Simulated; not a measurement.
# C5H4N2OS at 2 levels of theory: results, times and hardware

C5H4N2OS (SMILES N#Cc1cc(CS)on1) has 13 atoms, and is taken here as neutral and with spin multiplicity 1. A run at the r²SCAN-D4/def2-SVP level (150 basis functions) took 2.1 s, on 4 threads of an Arm Neoverse V2. Every run below took under ten seconds.

Neighbour distances include: C–S 1.84 Å, N–O 1.34 Å, C–O 1.35 Å, C–N 1.14 to 1.31 Å. Single points, run with an electronic-structure code. Each run used 4 threads of an Arm Neoverse V2.
- r²SCAN-D4 (def2-SVP, 150 functions; no search from other starts): 2.1 s; energy −775.13863 hartree
- HF (STO-3G, 53 functions): 0.20 s; energy −763.79139 hartree

No ratio is drawn from the two times, since the runs differ in settings.

The r²SCAN-D4/def2-SVP run was launched with `dft run input.yaml --threads 4 --pin off --max-ram 7830MiB --events-out events.jsonl --progress --plain --runs-dir runs`.

Each time is the wall time of a single run on a host shared with other jobs, which makes it rough. The program was a development build of December 2026, and later builds may differ in speed. Unless noted, its times include a search for a lower state from other starts. Results belong to these settings; their convergence is not shown here.
